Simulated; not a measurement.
# The cost of calculations on C5H12O

C5H12O (SMILES CCC(O)CC) has 18 atoms, and is taken here as neutral and with spin multiplicity 3, which need not be its ground state. A run at the B3LYP/6-31G* level (114 basis functions) took 30 s, on 1 thread of an AMD EPYC 7R43 (Zen 3). Every run below took under a minute.

Neighbour distances: C–O 1.42 Å, C–C 1.52 Å, O–H 0.96 Å, C–H 1.09 to 1.10 Å. Single points, computed with an electronic-structure code. Settings: unrestricted. Hardware for each run: 1 thread of an AMD EPYC 7R43 (Zen 3).
- HF (3-21G, 78 functions): 3.3 s; energy −269.40812 hartree
- B3LYP (6-31G*, 114 functions): 30 s; energy −272.70357 hartree

No cost ratio is given, since the runs differ in settings.

The B3LYP/6-31G* run was launched with `dft run run.yaml --threads 1 --pin off --max-ram 3480MiB --events-out events.jsonl --progress --plain --runs-dir runs`.

Times are wall-clock times, each measured once on a shared host, where other jobs can slow it. The times of the program are those of a development build of December 2026. Unless noted, its times include a search for a lower state from other starts. Results belong to these settings; their convergence is not shown here.
